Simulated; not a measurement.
How long does r²SCAN take for TaNi3?

The system is a crystal of composition TaNi3. A relaxation of cell and atoms at the r²SCAN level (4 atoms, 16×16×16 k mesh) took 3.4 min, on 1 thread of an Intel Xeon 6975P-C (Granite Rapids). Every run below took under five minutes.

Starting cell: 4 atoms, space group I4/mmm, edges of 4.525 Å, angles of 132.7°, 132.7° and 69.1°, 12.26 Å³ per atom. Relaxations of cell and atoms, computed with an electronic-structure code. Settings: no spin polarisation.

Method  Basis        k mesh    Relaxed volume (Å³/atom)  Gap (eV)  Wall time  Hardware
PBE     PAW, 420 eV  18×18×18  12.39                     none      60 s       4 threads, Intel Xeon at 2.7 GHz
PBEsol  PAW, 420 eV  16×16×16  11.90                     none      3.5 min    1 thread, Arm Neoverse V1
r²SCAN  PAW, 500 eV  16×16×16  12.01                     none      3.4 min    1 thread, Intel Xeon 6975P-C (Granite Rapids)

No ratio to PBE is drawn for r²SCAN, since the runs differ in hardware and settings.

The r²SCAN run was launched with:
    dft run input.yaml --threads 1 --pin off --max-ram 2560MiB --backend cpu --events-out ev --progress --plain --runs-dir out

Each time is the wall time of a single run on a host shared with other jobs, which makes it rough. The program was a development build of December 2026, and later builds may differ in speed. The results hold for the settings shown, and need not be converged.
